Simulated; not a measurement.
# How long does r²SCAN take for BGeSiH6F?

BGeSiH6F has 10 atoms, and is taken here as neutral and with spin multiplicity 1. A run at the r²SCAN-D4/def2-SVP level (108 basis functions) needed 1.7 s, on 2 threads of an Arm Neoverse V2.

Neighbour distances include: B–Ge 2.39 Å, Si–F 1.63 Å, B–Si 1.97 Å, Ge–H 1.64 Å. Single points, run with an electronic-structure code. Each one ran with 2 threads of an Arm Neoverse V2.

| Method | Basis | Energy (hartree) | Wall time | Notes |
| --- | --- | --- | --- | --- |
| r²SCAN-D4 | def2-SVP (108 functions) | −2494.24203 | 1.7 s | no search from other starts |
| HF | STO-3G (43 functions) | −2463.16891 | 0.18 s |  |

No cost ratio is given, since the runs differ in settings.

The r²SCAN-D4/def2-SVP run was launched with `dft run input.yaml --threads 2 --pin off --max-ram 4350MiB --events-out events.jsonl --progress --plain --runs-dir runs`.

Each time is the wall time of a single run on a shared host, where other jobs can slow it. The program was a development build of December 2026, and later builds may differ in speed. Unless noted, its times include a search for a lower state from other starts. Results belong to these settings; their convergence is not shown here.
